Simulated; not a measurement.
# The cost of calculations on AlN2

AlN2 has 3 atoms, and is taken here with a charge of −1 and with spin multiplicity 3, which need not be its ground state. A run at the PBE0-D4/def2-TZVPD level (117 basis functions) took 1.1 s, on 4 threads of an Arm Neoverse V2. Every run below took under ten seconds.

Neighbour distances: Al–N 1.98 Å, N–N 1.13 Å. Single points, computed with an electronic-structure code. Settings: def2-TZVPD (117 functions); unrestricted; no search from other starts. Hardware for each run: 4 threads of an Arm Neoverse V2.

| Method | Energy (hartree) | Wall time | Notes |
| --- | --- | --- | --- |
| PBE-D4 | −351.73197 | 0.75 s | started from an earlier run |
| r²SCAN-D4 | −351.89488 | 1.9 s | started from an earlier run |
| PBE0-D4 | −351.73684 | 1.1 s |  |

No ratio to PBE-D4 is drawn for r²SCAN-D4 or PBE0-D4, because of different settings or a start from an earlier run. The highest filled level lies above zero in at least one run, where the extra charge is then held only by the finite basis.

The PBE0-D4 run was launched with `dft run in.yaml --threads 4 --pin off --events-out ev --progress --plain --max-ram 3916MiB`.

Times are wall-clock times, each measured once on a shared host, where other jobs can slow it. The program was a development build of December 2026, and later builds may differ in speed. The results hold for the settings shown, and need not be converged.
